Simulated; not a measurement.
# Timings for Mg4H6: PBE, B2PLYP and more

Mg4H6 has 10 atoms, and is taken here as neutral and with spin multiplicity 3, which need not be its ground state. A run at the B2PLYP/6-31++G** level (124 basis functions) took 13 s, on 4 threads of an Arm Neoverse V1.

Neighbour distances: Mg–Mg 2.79 to 3.00 Å, Mg–H 1.71 to 2.09 Å. Single points, computed with an electronic-structure code. Settings: unrestricted. Each one ran with 4 threads of an Arm Neoverse V1.
- PBE-D4 (def2-TZVP, 164 functions; no search from other starts; started from an earlier run): 2.9 s; energy −803.33423 hartree
- r²SCAN-D4 (def2-TZVP, 164 functions; no search from other starts; started from an earlier run): 7.5 s; energy −803.74071 hartree
- PBE0-D4 (def2-TZVP, 164 functions; no search from other starts): 5.5 s; energy −803.41927 hartree
- B2PLYP (6-31++G**, 124 functions; 4 frozen orbitals; density fitting; also forces): 13 s; energy −803.30292 hartree

No ratio to PBE-D4/def2-TZVP is drawn for r²SCAN-D4/def2-TZVP, PBE0-D4/def2-TZVP or B2PLYP/6-31++G**, because of different settings or a start from an earlier run.

The B2PLYP/6-31++G** run was launched with `dft run in.yaml --threads 4 --pin off --events-out ev --progress --plain --max-ram 3916MiB`.

Each time is the wall time of a single run on a shared host, where other jobs can slow it. The times of the program are those of a development build of December 2026. Unless noted, its times include a search for a lower state from other starts. Results belong to these settings; their convergence is not shown here.
